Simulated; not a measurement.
# What PBE and r²SCAN cost for RhPt3

The system is a crystal of composition RhPt3. A relaxation of cell and atoms at the r²SCAN level (4 atoms, 16×16×16 k mesh) took 9.5 min, on 4 threads of an Arm Neoverse V1. Every run below took under ten minutes.

Starting cell: 4 atoms, space group I4/mmm, edges of 4.825 Å, angles of 131.9°, 131.9° and 70.4°, 15.25 Å³ per atom. Relaxations of cell and atoms, computed with an electronic-structure code. Settings: a 16×16×16 k mesh. Each run used 4 threads of an Arm Neoverse V1.

| Method | Basis | Relaxed volume (Å³/atom) | Gap (eV) | Net moment (μB) | Wall time | Notes |
| --- | --- | --- | --- | --- | --- | --- |
| PBE-D3(BJ) | PAW, 420 eV | 14.77 | none | – | 67 s | no spin polarisation |
| r²SCAN | PAW, 500 eV | 14.98 | none | 1.99 | 9.5 min | spin-polarised; also populations |

No cost ratio is given, since the runs differ in settings.

The r²SCAN run was launched with `dft run input.yaml --threads 4 --pin off --max-ram 8192MiB --backend cpu --events-out ev --progress --plain --runs-dir out`.

Each time is the wall time of a single run on a host shared with other jobs, which makes it rough. The program was a development build of December 2026, and later builds may differ in speed. With spin, its times can include a search for a lower state. Some runs may not have reached the lowest state. Results belong to these settings; their convergence is not shown here.
